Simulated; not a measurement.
# Timings for C3H15BSi3: PBE, PBE0 and more

C3H15BSi3 has 22 atoms, and is taken here with a charge of +1 and with spin multiplicity 2. A run at the PBE0-D4/def2-TZVP level (325 basis functions) took 9.5 s, on one NVIDIA H100 GPU and 2 threads of an AMD EPYC 7R13 (Zen 3). Every run below took under a minute.

Neighbour distances: Si–C 1.90 Å, B–C 1.57 to 1.58 Å, Si–H 1.50 to 1.51 Å, C–H 1.11 Å. Single points, run with an electronic-structure code. Settings: def2-TZVP (325 functions); unrestricted; no search from other starts. Hardware for each run: one NVIDIA H100 GPU and 2 threads of an AMD EPYC 7R13 (Zen 3).

| Method | Energy (hartree) | Wall time | Notes |
| --- | --- | --- | --- |
| PBE-D4 | −1015.75008 | 7.5 s | started from an earlier run |
| revPBE-D4 | −1016.24045 | 11 s | started from an earlier run |
| PBE0-D4 | −1015.85809 | 9.5 s |  |

No ratio to PBE-D4 is drawn for PBE0-D4, since the runs differ in settings.

The PBE0-D4 run was launched with `dft run in.yaml --threads 2 --pin off --events-out ev --progress --plain --max-ram 32768MiB --backend cuda --devices 0, --max-vram 18GiB`.

Times are wall-clock times, each measured once on a shared host, where other jobs can slow it. Other jobs may have used the GPU too. The times of the program are those of a development build of December 2026. Results belong to these settings; their convergence is not shown here.
